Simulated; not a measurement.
# What PBE and CCSD(T) cost for C7H7F

C7H7F has 15 atoms, and is taken here with a charge of +1 and with spin multiplicity 2. A run at the CCSD(T)/def2-TZVPP level (346 basis functions) finished in 1.7 min, on one NVIDIA H100 GPU and 2 threads of an AMD EPYC 7R13 (Zen 3). Every run below took under five minutes.

Neighbour distances: C–F 1.38 Å, C–C 1.38 to 1.50 Å, C–H 1.08 to 1.10 Å. Single points, computed with an electronic-structure code. Settings: unrestricted. Hardware for each run: one NVIDIA H100 GPU and 2 threads of an AMD EPYC 7R13 (Zen 3).

| Method | Basis | Energy (hartree) | Correlation energy (hartree) | Wall time | Notes |
| --- | --- | --- | --- | --- | --- |
| PBE-D4 | def2-TZVPP (346 functions) | −370.16871 | – | 8.0 s |  |
| r²SCAN-D4 | def2-TZVPP (346 functions) | −370.41060 | – | 10 s |  |
| B3LYP-D4 | def2-TZVPP (346 functions) | −370.63457 | – | 9.5 s |  |
| PBE0-D4 | def2-TZVPP (346 functions) | −370.19319 | – | 7.0 s |  |
| ωB97M-V | def2-TZVPP (346 functions) | −370.46370 | – | 12 s |  |
| B2PLYP | def2-TZVPP (346 functions) | −370.30703 | – | 14 s | 8 frozen orbitals |
| MP2 | def2-QZVPP (666 functions) | −369.83997 | −1.38350 | 28 s | 8 frozen orbitals |
| CCSD(T) | def2-TZVPP (346 functions) | −369.84444 | −1.40356 | 1.7 min | 8 frozen orbitals |

No ratio to PBE-D4/def2-TZVPP is drawn for the higher levels, because of different settings or searches for a lower state.

The CCSD(T)/def2-TZVPP run was launched with `dft run in.yaml --threads 2 --pin off --events-out ev --progress --plain --max-ram 32768MiB --backend cuda --devices 0, --max-vram 18GiB`.

Times are wall-clock times, each measured once on a host shared with other jobs, which makes it rough. Other jobs may have used the GPU too. The times of the program are those of a development build of December 2026. Unless noted, its times include a search for a lower state from other starts. Results belong to these settings; their convergence is not shown here.
